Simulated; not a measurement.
# The cost of calculations on C6H4BrF

C6H4BrF (SMILES FC(Br)=C1C=CC=C1) has 12 atoms, and is taken here as neutral and with spin multiplicity 1. A run at the CCSD(T)/def2-SVP level (150 basis functions) finished in 53 s, on 4 threads of an Arm Neoverse V1. Every run below took under a minute.

Neighbour distances: C–Br 1.88 Å, C–F 1.32 Å, C–C 1.35 to 1.47 Å, C–H 1.09 Å. Single points, computed with an electronic-structure code. Hardware for each run: 4 threads of an Arm Neoverse V1.

| Method | Basis | Energy (hartree) | Correlation energy (hartree) | Wall time | Notes |
| --- | --- | --- | --- | --- | --- |
| MP2 | def2-TZVPP (321 functions) | −2902.90885 | −1.46173 | 16 s | 16 frozen orbitals |
| CCSD(T) | def2-SVP (150 functions) | −2902.02494 | −1.27257 | 53 s | 16 frozen orbitals |

No cost ratio is given, since the runs differ in settings.

Another geometry was used too. Neighbour distances: C–Br 1.88 Å, C–F 1.33 Å, C–C 1.34 to 1.46 Å, C–H 1.07 Å. Single point, run with an electronic-structure code. Settings: def2-SVP (150 functions); no search from other starts. r²SCAN-D4 took 2.4 s on 4 threads of an Arm Neoverse V1. Result: energy −2904.24306 hartree.

The CCSD(T)/def2-SVP run was launched with `dft run input.yaml --threads 4 --pin off --max-ram 7830MiB --events-out events.jsonl --progress --plain --runs-dir runs`.

Times are wall-clock times, each measured once on a shared host, where other jobs can slow it. The program was a development build of December 2026, and later builds may differ in speed. Unless noted, its times include a search for a lower state from other starts. The results hold for the settings shown, and need not be converged.
